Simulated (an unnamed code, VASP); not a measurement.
# The cost of calculations on SrCu2S2

The system is a crystal of composition SrCu2S2. A run at the HSE06 level (5 atoms, 2×2×1 k mesh) needed 8.9 min in VASP, with 1 MPI rank on an AMD EPYC 7R13 (Zen 3).

Cell: 5 atoms, space group P-3m1, edges of 4.076, 4.076 and 6.748 Å, angles of 90°, 90° and 60°, 19.41 Å³ per atom. Single points with forces and stress, computed with VASP 6.6.1. Settings: plane waves to 520 eV with PAW (Cu, S, Sr_sv); no spin polarisation.
- PBE (7×7×4 mesh): 8.7 min with 1 MPI rank on an AMD EPYC 7R43 (Zen 3); gap 0.88 eV, pressure −1.8 GPa, largest force 1.057 eV/Å
- HSE06 (2×2×1 mesh; PRECFOCK = Fast): 8.9 min with 1 MPI rank on an AMD EPYC 7R13 (Zen 3); gap 2.40 eV, pressure −2.8 GPa, largest force 0.463 eV/Å

No ratio is drawn from the two times, since the runs differ in hardware and settings. The time of HSE06 includes a first step with PBE, which took 33 s.

Another cell: 5 atoms, space group P-3m1, edges of 3.996, 3.996 and 6.616 Å, angles of 90°, 90° and 60°, 18.30 Å³ per atom. Single point with forces, stress and fields on a grid, computed with the unnamed code. Settings: plane waves to 500 eV with PAW; a 5×5×3 k mesh; no spin polarisation; r²SCAN. Result: gap 1.56 eV, pressure 1.0 GPa, largest force 1.249 eV/Å.

The forces show that the atoms are well away from equilibrium.

Each step of the HSE06 run was launched with `mpirun -np 1 vasp_std > vasp.out`.

Times are wall-clock times, each measured once on a host shared with other jobs, which makes it rough. The unnamed code was a development build of December 2026. Gaps are read on the k mesh, which can miss the band edges. The 2×2×1 mesh is coarse, and a denser one would cost more. The results hold for the settings shown, and need not be converged.
